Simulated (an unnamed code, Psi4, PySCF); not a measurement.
# BSiH3 at 21 levels of theory: results, times and hardware

BSiH3 has 5 atoms, and is taken here with a charge of +1 and with spin multiplicity 2.

Neighbour distances: B–Si 1.88 Å, Si–H 1.48 Å, B–H 1.18 Å. Single points, computed with the unnamed code. Settings: STO-3G (17 functions); unrestricted. Each run used 1 thread of an Arm Neoverse V1.

| Method | Energy (hartree) | Correlation energy (hartree) | Wall time | Notes |
| --- | --- | --- | --- | --- |
| PBE | −311.87417 | – | 2.9 s |  |
| SVWN5 | −310.57970 | – | 1.2 s |  |
| r²SCAN | −312.03973 | – | 13 s |  |
| HF | −311.40535 | – | 0.22 s |  |
| HSE06 | −311.92229 | – | 4.8 s |  |
| PBE0 | −311.93091 | – | 3.0 s |  |
| ωB97M-V | −312.10227 | – | 25 s |  |
| B2PLYP | −311.91051 | – | 2.4 s | 6 frozen orbitals |
| MP2 | −311.45813 | −0.05279 | 0.18 s | 6 frozen orbitals |
| RPA@PBE | −311.52882 | −0.17153 | 4.8 s | 6 frozen orbitals |
| CCSD(T) | −311.48347 | −0.07813 | 0.26 s | 6 frozen orbitals |
| CCSDT | −311.48385 | −0.07850 | 0.65 s | 6 frozen orbitals |
| CCSDT(Q) | −311.48387 | −0.07853 | 0.79 s | 6 frozen orbitals |
| CCSDTQ | −311.48389 | −0.07854 | 13 s | 6 frozen orbitals |
| full CI | −311.48388 | – | 1.6 s | 6 frozen orbitals |

No ratio to PBE is drawn for the higher levels, because of different settings or searches for a lower state. CCSDTQ lies 0.42 millihartree below CCSD(T).

The geometry is the same as above. Single points, computed with PySCF 2.14.0. Settings: STO-3G (17 functions); unrestricted. Each one ran with 1 thread of an Arm Neoverse V1.

| Method | Energy (hartree) | Correlation energy (hartree) | Notes |
| --- | --- | --- | --- |
| PBE | −311.87417 | – |  |
| r²SCAN | −312.03928 | – |  |
| B3LYP | −312.09410 | – |  |
| B2PLYP | −311.90110 | – | 6 frozen orbitals |
| MP2 | −311.44195 | −0.06061 | 6 frozen orbitals |
| CISD | −311.46732 | −0.08598 | 6 frozen orbitals |
| CCSD(T) | −311.47327 | −0.09193 | 6 frozen orbitals |
| CCSDT | −311.47415 | −0.09281 | 6 frozen orbitals |

CCSDT lies 0.88 millihartree below CCSD(T).

The geometry is the same as above. Single points, run with Psi4 1.11. Settings: cc-pVTZ (106 functions); unrestricted. Each one ran with 1 thread of an Intel Xeon Platinum 8488C (Sapphire Rapids).

| Method | Energy (hartree) | Correlation energy (hartree) | Notes |
| --- | --- | --- | --- |
| TPSSh | −315.74521 | – | also forces |
| DSD-PBEP86 | −315.36616 | – | 6 frozen orbitals; density fitting for correlation |
| MP3 | −315.17548 | −0.20292 | 6 frozen orbitals |

No ratio to TPSSh is drawn for DSD-PBEP86 or MP3, since the runs differ in settings.

Another geometry was used too. Neighbour distances: B–Si 1.94 Å, Si–H 1.50 Å, B–H 1.19 to 1.20 Å. Single points, run with the unnamed code. Hardware for each run: 1 thread of an Arm Neoverse V2.

| Method | Basis | Energy (hartree) | Wall time | Notes |
| --- | --- | --- | --- | --- |
| PBE | cc-pVDZ (47 functions) | −315.49893 | 3.3 s | unrestricted |
| MRCISD+Q(3,7) | 6-31G (28 functions) | −315.02655 | 1.7 s | frozen core; restricted open-shell |

No cost ratio is given, since the runs differ in settings.

The MP3/cc-pVTZ run was launched with `python run.py`.

Times are wall-clock times, each measured once on a host shared with other jobs, which makes it rough. The unnamed code was a development build of December 2026, and later builds may differ in speed. Unless noted, its times include a search for a lower state from other starts. The results hold for the settings shown, and need not be converged.
